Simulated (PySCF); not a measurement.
# C5H10NP: results and run times by method

C5H10NP (SMILES CC1=CP(N)CC1) has 17 atoms, and is taken here as neutral and with spin multiplicity 1. An NMR calculation at the PBE0/pcSseg-1 level (176 basis functions) needed 25 s in PySCF, on 1 thread of an Arm Neoverse V1. Every run below took under a minute.

Neighbour distances include: P–N 1.71 Å, C–P 1.83 to 1.87 Å, C–C 1.33 to 1.53 Å, N–H 1.01 Å. NMR calculation with field gradients, run with PySCF 2.14.0 (with in-house routines). Settings: pcSseg-1 (176 functions); density fitting. PBE0 took 25 s on 1 thread of an Arm Neoverse V1. Result: mean C shielding 106.7 ppm, mean H shielding 29.38 ppm, HOMO–LUMO gap 6.28 eV.

Neighbour distances include: P–N 1.71 Å, C–P 1.83 to 1.87 Å, C–C 1.33 to 1.53 Å, N–H 1.01 Å. NMR calculation with field gradients and fields on a grid, run with PySCF 2.14.0 (with in-house routines). Settings: aug-cc-pVDZ (255 functions); density fitting. WP04 took 52 s on 1 thread of an Intel Xeon Platinum 8488C (Sapphire Rapids). Result: mean C shielding 112.0 ppm, mean H shielding 29.86 ppm, HOMO–LUMO gap 5.39 eV.

Each time is the wall time of a single run on a host shared with other jobs, which makes it rough. Results belong to these settings; their convergence is not shown here.
